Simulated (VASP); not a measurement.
# The cost of calculations on LiSc

The system is a crystal of composition LiSc. A run at the r²SCAN level (2 atoms, 12×12×12 k mesh) needed 3.2 min in VASP, with 1 MPI rank on an Intel Xeon Platinum 8488C (Sapphire Rapids). Every run below took under five minutes.

Cell: 2 atoms, space group Fm-3m, edges of 3.607 Å, angles of 60°, 16.59 Å³ per atom. Single point, run with VASP 6.6.1. Settings: plane waves to 750 eV with PAW (Li_sv, Sc_sv); an 11×11×11 k mesh; no spin polarisation. PBE took 25 s with 1 MPI rank on an Intel Xeon Platinum 8481C (Sapphire Rapids). Result: no gap, pressure 15.7 GPa.

Another cell: 2 atoms, space group Fm-3m, edges of 3.550 Å, angles of 60°, 15.81 Å³ per atom. Single point with fields on a grid, computed with VASP 6.6.1. Settings: plane waves to 830 eV with PAW (Li_sv, Sc_sv); a 12×12×12 k mesh; no spin polarisation. r²SCAN took 3.2 min with 1 MPI rank on an Intel Xeon Platinum 8488C (Sapphire Rapids). Result: no gap, pressure 20.2 GPa.

The time of r²SCAN includes a first step with PBE, which took 40 s.

Each step of the r²SCAN run was launched with `mpirun -np 1 vasp_std > vasp.out`.

Times are wall-clock times, each measured once on a shared host, where other jobs can slow it. Results belong to these settings; their convergence is not shown here.
